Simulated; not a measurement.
# Timings for V2PbS3: PBE and r²SCAN

The system is a crystal of composition V2PbS3. A run at the r²SCAN level (6 atoms, 6×6×10 k mesh) needed 30 s, on 1 thread of an AMD EPYC 9R45 (Zen 5). Every run below took under a minute.

Starting cell: 6 atoms, space group P6/mmm, edges of 6.428, 6.428 and 3.174 Å, angles of 90°, 90° and 120°, 18.93 Å³ per atom. Relaxation of cell and atoms, computed with an electronic-structure code. Settings: plane waves to 420 eV with PAW; a 6×6×10 k mesh; no spin polarisation. PBE took 18 s on 1 thread of an AMD EPYC 9R45 (Zen 5). Result: relaxed volume 18.11 Å³/atom, no gap.

The cell is the same as at the start above. Single point with forces, stress and populations, run with an electronic-structure code. Settings: plane waves to 500 eV with PAW; a 6×6×10 k mesh; spin-polarised. r²SCAN took 30 s on 1 thread of an AMD EPYC 9R45 (Zen 5). Result: no gap, pressure 2.2 GPa, net moment 4.74 μB.

The r²SCAN run was launched with `dft run input.yaml --threads 1 --pin off --max-ram 2560MiB --backend cpu --events-out ev --progress --plain --runs-dir out`.

Times are wall-clock times, each measured once on a host shared with other jobs, which makes it rough. The times of the program are those of a development build of December 2026. With spin, its times can include a search for a lower state. Some runs may not have reached the lowest state. Results belong to these settings; their convergence is not shown here.
